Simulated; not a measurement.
# What PBE and CCSD(T) cost for C3H7GaO

C3H7GaO (SMILES [CH3][Ga]([CH3])[CH]=O) has 12 atoms, and is taken here as neutral and with spin multiplicity 1. A run at the CCSD(T)/def2-TZVPP level (270 basis functions) took 4.8 min, on 4 threads of an Arm Neoverse V2. Every run below took under five minutes.

Neighbour distances: Ga–C 1.97 to 2.03 Å, C–O 1.21 Å, C–H 1.09 to 1.12 Å. Single points, run with an electronic-structure code. Each run used 4 threads of an Arm Neoverse V2.

| Method | Basis | Energy (hartree) | Correlation energy (hartree) | HOMO–LUMO gap (eV) | Dipole (D) | Wall time | Notes |
| --- | --- | --- | --- | --- | --- | --- | --- |
| PBE-D4 | def2-TZVPP (270 functions) | −2118.13522 | – | 2.68 | 2.45 | 2.8 s | also forces |
| r²SCAN-D4 | def2-TZVPP (270 functions) | −2118.54223 | – | 3.14 | 2.58 | 5.5 s | also forces |
| B3LYP-D4 | def2-TZVPP (270 functions) | −2118.73564 | – | 4.72 | 2.69 | 6.0 s | also forces |
| PBE0-D4 | def2-TZVPP (270 functions) | −2118.18692 | – | 5.20 | – | 3.5 s |  |
| ωB97X-V | def2-TZVPP (270 functions) | −2118.42517 | – | 9.47 | – | 9.0 s |  |
| B2PLYP | def2-TZVPP (270 functions) | −2118.13806 | – | – | – | 7.0 s | 13 frozen orbitals |
| MP2 | def2-QZVPP (527 functions) | −2117.16149 | −1.27092 | – | – | 29 s | 13 frozen orbitals |
| CCSD(T) | def2-TZVPP (270 functions) | −2116.88582 | −1.04436 | – | – | 4.8 min | 13 frozen orbitals |

On like hardware and at like settings, r²SCAN-D4/def2-TZVPP took about 2.0 times as long as PBE-D4/def2-TZVPP, and B3LYP-D4/def2-TZVPP about 2.1 times. No ratio to PBE-D4/def2-TZVPP is drawn for the other higher levels, since the runs differ in settings.

The CCSD(T)/def2-TZVPP run was launched with `dft run in.yaml --threads 4 --pin off --events-out ev --progress --plain --max-ram 10444MiB`.

Times are wall-clock times, each measured once on a host shared with other jobs, which makes it rough. The program was a development build of December 2026, and later builds may differ in speed. Unless noted, its times include a search for a lower state from other starts. Results belong to these settings; their convergence is not shown here.
